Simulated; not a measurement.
# How long does r²SCAN take for B2H3SeF?

B2H3SeF (SMILES BB(F)[SeH]) has 7 atoms, and is taken here as neutral and with spin multiplicity 1. A run at the r²SCAN-D4/def2-SVP level (89 basis functions) finished in 1.5 s, on 2 threads of an Arm Neoverse V1. Every run below took under ten seconds.

Neighbour distances include: B–Se 1.95 Å, B–F 1.33 Å, B–B 1.65 Å, Se–H 1.44 Å. Single points, computed with an electronic-structure code. Hardware for each run: 2 threads of an Arm Neoverse V1.
- r²SCAN-D4 (def2-SVP, 89 functions; no search from other starts): 1.5 s; energy −2552.43582 hartree
- HF (STO-3G, 36 functions): 0.16 s; energy −2522.13089 hartree

No ratio is drawn from the two times, since the runs differ in settings.

The r²SCAN-D4/def2-SVP run was launched with `dft run input.yaml --threads 2 --pin off --max-ram 4350MiB --events-out events.jsonl --progress --plain --runs-dir runs`.

Each time is the wall time of a single run on a host shared with other jobs, which makes it rough. The program was a development build of December 2026, and later builds may differ in speed. Unless noted, its times include a search for a lower state from other starts. Results belong to these settings; their convergence is not shown here.
